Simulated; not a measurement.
# Timings for NaBNH3O: r²SCAN and PBE0

NaBNH3O has 7 atoms, and is taken here as neutral and with spin multiplicity 3, which need not be its ground state. A run at the PBE0/def2-TZVPD level (176 basis functions) took 26 s, on 1 thread of an AMD EPYC (Zen 3). Every run below took under a minute.

Neighbour distances include: Na–O 2.12 Å, Na–N 2.35 Å, Na–B 2.52 Å, B–O 1.30 Å. Single point, run with an electronic-structure code. Settings: def2-TZVPD (176 functions); unrestricted. PBE0 took 26 s on 1 thread of an AMD EPYC (Zen 3). Result: energy −318.66971 hartree.

Another geometry was used too. Neighbour distances include: Na–O 1.90 Å, Na–N 2.36 Å, Na–B 2.36 Å, B–O 1.28 Å. Single point, run with an electronic-structure code. Settings: def2-SVP (72 functions); unrestricted; no search from other starts. r²SCAN-D4 took 13 s on 1 thread of an AMD EPYC (Zen 3). Result: energy −318.58355 hartree.

The PBE0/def2-TZVPD run was launched with `dft run input.yaml --threads 1 --pin off --max-ram 2610MiB --events-out events.jsonl --progress --plain --runs-dir runs`.

Each time is the wall time of a single run on a shared host, where other jobs can slow it. The times of the program are those of a development build of December 2026. Unless noted, its times include a search for a lower state from other starts. The results hold for the settings shown, and need not be converged.
